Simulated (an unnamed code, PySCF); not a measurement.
# Timings for C4H9F2N: r²SCAN, CCSD(T) and more

C4H9F2N (SMILES CCNCC(F)F) has 16 atoms, and is taken here as neutral and with spin multiplicity 1. A run at the CCSD(T)/def2-SVP level (143 basis functions) needed 37 s in the unnamed code, on 4 threads of an Arm Neoverse V1.

Neighbour distances include: C–F 1.36 to 1.37 Å, C–N 1.44 to 1.45 Å, C–C 1.51 to 1.52 Å, N–H 1.02 Å. Single points, run with the unnamed code. Hardware for each run: 4 threads of an Arm Neoverse V1.
- MP2 (def2-TZVPP, 343 functions; 7 frozen orbitals): 8.4 s; energy −411.60096 hartree, correlation energy −1.39626 hartree
- CCSD(T) (def2-SVP, 143 functions; 7 frozen orbitals): 37 s; energy −410.91273 hartree, correlation energy −1.19246 hartree

No ratio is drawn from the two times, since the runs differ in settings.

Another geometry was used too. Neighbour distances include: C–F 1.35 to 1.36 Å, C–N 1.45 Å, C–C 1.52 Å, N–H 1.02 Å. TDDFT calculation with polarisability, run with PySCF 2.14.0 (with in-house routines). Settings: def2-SVPD (218 functions); density fitting; PBE0 (6 singlets and 2 triplets). Result: lowest singlet excitation 6.36 eV, HOMO–LUMO gap 7.64 eV.

Another geometry was used too. Neighbour distances include: C–F 1.36 Å, C–N 1.44 to 1.45 Å, C–C 1.52 to 1.54 Å, N–H 1.02 Å. Single point, run with the unnamed code. Settings: def2-SVP (143 functions); no search from other starts. r²SCAN-D4 took 1.9 s on 4 threads of an Arm Neoverse V1. Result: energy −411.74862 hartree.

The CCSD(T)/def2-SVP run was launched with `dft run input.yaml --threads 4 --pin off --max-ram 7830MiB --events-out events.jsonl --progress --plain --runs-dir runs`.

Each time is the wall time of a single run on a host shared with other jobs, which makes it rough. The unnamed code was a development build of December 2026, and later builds may differ in speed. Unless noted, its times include a search for a lower state from other starts. The results hold for the settings shown, and need not be converged.
